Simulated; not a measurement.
# SrHf7O15 at 3 levels of theory: results, times and hardware

The system is a supercell of composition SrHf7O15 with a charge of −1 per cell. A run at the HSE06 level (23 atoms, 1×1×1 shifted k mesh) took 31 s, on one NVIDIA H100 GPU and 2 threads of an AMD EPYC 7R13 (Zen 3), building on an earlier run. Every run below took under a minute.

Cell: 23 atoms, edges of 7.471, 6.784 and 7.336 Å, angles of 63.8°, 65.7° and 61.7°, 12.35 Å³ per atom. Single points with forces, run with an electronic-structure code. Settings: a 1×1×1 shifted k mesh; spin-polarised; total moment held. Each one ran with one NVIDIA H100 GPU and 2 threads of an AMD EPYC 7R13 (Zen 3).

| Method | Basis | Gap (eV) | Largest force (eV/Å) | Net moment (μB) | Wall time | Notes |
| --- | --- | --- | --- | --- | --- | --- |
| PBE | PAW (an earlier set), 550 eV | 1.25 | 0.019 | 1.00 | 2.9 s |  |
| r²SCAN | PAW (an earlier set), 500 eV | 1.62 | 0.245 | 1.00 | 7.3 s |  |
| HSE06 | PAW (an earlier set), 420 eV | 2.26 | 0.224 | 1.00 | 31 s | started from an earlier run; also populations, field gradients and analysis of states |

No ratio to PBE is drawn for r²SCAN or HSE06, since the runs differ in settings. At one k point in this cell, the results of HSE06 may be off.

Each time is the wall time of a single run on a shared host, where other jobs can slow it. Other jobs may have used the GPU too. The times of the program are those of a development build of December 2026. With spin, its times can include a search for a lower state. Gaps lie between the cell's highest filled and lowest empty level on the k mesh. The 1×1×1 mesh is coarse, and a denser one would cost more. The results hold for the settings shown, and need not be converged.
